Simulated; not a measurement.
# Timings for AgInSe2: PBE, HSE06 and more

The system is a crystal of composition AgInSe2. A run at the HSE06 level (4 atoms, 4×4×4 k mesh) finished in 56 s, on 2 threads of an Arm Neoverse V1. Every run below took under a minute.

Cell: 4 atoms, space group P4/mmm, edges of 4.013, 4.013 and 5.558 Å, angles of 90°, 22.38 Å³ per atom. Single points with forces and stress, run with an electronic-structure code. Settings: no spin polarisation. Each run used 2 threads of an Arm Neoverse V1.

| Method | Basis | k mesh | Gap (eV) | Pressure (GPa) | Wall time | Notes |
| --- | --- | --- | --- | --- | --- | --- |
| PBE | PAW, 420 eV | 6×6×6 | none | 1.9 | 7.7 s | also bands on a path |
| r²SCAN | PAW, 500 eV | 6×6×6 | none | 0.1 | 15 s | also bands on a path and fields on a grid |
| HSE06 | PAW, 420 eV | 4×4×4 | none | 0.1 | 56 s |  |

No ratio to PBE is drawn for r²SCAN or HSE06, since the runs differ in settings.

Starting cell: 4 atoms, space group P4/mmm, edges of 4.040, 4.040 and 5.638 Å, angles of 90°, 23.01 Å³ per atom. Relaxation of cell and atoms, computed with an electronic-structure code. Further output: fields on a grid. Settings: plane waves to 500 eV with PAW; a 6×6×4 k mesh; no spin polarisation. r²SCAN took 46 s on 2 threads of an Arm Neoverse V1. Result: relaxed volume 22.38 Å³/atom, no gap.

The HSE06 run was launched with `dft run input.yaml --threads 2 --pin off --max-ram 2211MiB --backend cpu --events-out ev --progress --plain --runs-dir out`.

Each time is the wall time of a single run on a host shared with other jobs, which makes it rough. The program was a development build of December 2026, and later builds may differ in speed. Results belong to these settings; their convergence is not shown here.
